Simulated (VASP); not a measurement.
# MnSi7C8 at 2 levels of theory: results, times and hardware

The system is a supercell of composition MnSi7C8. A run at the HSE06 level (16 atoms, 1×1×1 k mesh) needed 16 min in VASP, with 1 MPI rank on an Intel Xeon Platinum 8488C (Sapphire Rapids).

Starting cell: 16 atoms, edges of 6.194 Å, angles of 60°, 10.50 Å³ per atom. Relaxation of the atoms, run with VASP 6.6.1. Further output: populations. Settings: plane waves to 520 eV with PAW (C, Mn_pv, Si); a 3×3×3 k mesh; spin-polarised. PBE took 8.0 min with 1 MPI rank on an Intel Xeon Platinum 8488C (Sapphire Rapids). Result: no gap, net moment 3.00 μB.

A busy host probably lengthened the run of PBE.

Another structure of this composition: 16 atoms, edges of 6.166 Å, angles of 60°, 10.36 Å³ per atom. Single point with forces, stress, populations and fields on a grid, computed with VASP 6.6.1. Settings: plane waves to 520 eV with PAW (C, Mn_pv, Si); a 1×1×1 k mesh; spin-polarised. HSE06 (PRECFOCK = Fast) took 16 min with 1 MPI rank on an Intel Xeon Platinum 8488C (Sapphire Rapids). Result: pressure 1.7 GPa, largest force 2.106 eV/Å, net moment 3.00 μB.

The forces show that the atoms are well away from equilibrium. The time of HSE06 includes a first step with PBE, which took 51 s.

Each step of the HSE06 run was launched with `mpirun -np 1 vasp_gam > vasp.out`.

Each time is the wall time of a single run on a shared host, where other jobs can slow it. The 1×1×1 mesh is coarse, and a denser one would cost more. Results belong to these settings; their convergence is not shown here.
